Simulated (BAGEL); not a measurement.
# C3H6B: results and run times by method

C3H6B has 10 atoms, and is taken here with a charge of +1 and with spin multiplicity 1. A run at the B3LYP/6-31G* level (68 basis functions) finished in 8.1 s in BAGEL, on 1 thread of an Arm Neoverse V1.

Neighbour distances: C–C 1.32 to 1.50 Å, B–C 1.56 Å, C–H 1.08 to 1.10 Å, B–H 1.17 Å. Single points, computed with BAGEL 1.2.2. Settings: 6-31G* (68 functions); density fitting with qzvpp-jkfit. Each one ran with 1 thread of an Arm Neoverse V1.

| Method | Energy (hartree) | HOMO–LUMO gap (eV) | Wall time |
| --- | --- | --- | --- |
| HF | −141.39324 | 8.12 | 0.85 s |
| B3LYP | −142.36133 | 1.45 | 8.1 s |
| PBE0 | −142.16636 | 1.95 | 6.9 s |

No ratio to HF is drawn for B3LYP or PBE0, because of a very short run.

The B3LYP run was launched with `BAGEL_NUM_THREADS=1 BAGEL input.json > input.out`.

Each time is the wall time of a single run on a host shared with other jobs, which makes it rough. Results belong to these settings; their convergence is not shown here.
